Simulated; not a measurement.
# YCuO3 at 3 levels of theory: results, times and hardware

The system is a crystal of composition YCuO3. A run at the r²SCAN level (5 atoms, 4×4×4 k mesh) needed 20 s, on 1 thread of an Arm Neoverse N1.

Cell: 5 atoms, space group Pm-3m, edges of 3.782 Å, angles of 90°, 10.82 Å³ per atom. Single points with forces and stress, computed with an electronic-structure code.

| Method | Basis | k mesh | Gap (eV) | Pressure (GPa) | Net moment (μB) | Wall time | Hardware | Notes |
| --- | --- | --- | --- | --- | --- | --- | --- | --- |
| PBE | PAW, 420 eV | 7×7×7 | none | 0.0 | – | 0.98 s | 2 threads, Arm Neoverse V2 | no spin polarisation |
| r²SCAN | PAW, 503 eV | 4×4×4 | none | −5.4 | 0.62 | 20 s | 1 thread, Arm Neoverse N1 | spin-polarised; also populations |

No cost ratio is given, since the runs differ in hardware and settings.

Starting cell: 10 atoms, space group Pm-3m, edges of 5.462 Å, angles of 60°, 11.53 Å³ per atom. Relaxation of cell and atoms, computed with an electronic-structure code. Further output: DOS, Bader charges, populations and fields on a grid. Settings: plane waves to 500 eV with PAW; a 5×5×5 k mesh; spin-polarised; symmetry off; started from an earlier run. r²SCAN+U (U = 4.74 eV on Cu) took 44 min on 2 threads of an Arm Neoverse V1. Result: relaxed volume 10.78 Å³/atom, gap 0.91 eV.

The r²SCAN run was launched with `dft run input.yaml --threads 1 --pin off --max-ram 2048MiB --backend cpu --events-out ev --progress --plain --runs-dir out`.

Times are wall-clock times, each measured once on a host shared with other jobs, which makes it rough. The program was a development build of December 2026, and later builds may differ in speed. Gaps are read on the k mesh, which can miss the band edges. Some runs may not have reached the lowest state. The results hold for the settings shown, and need not be converged.
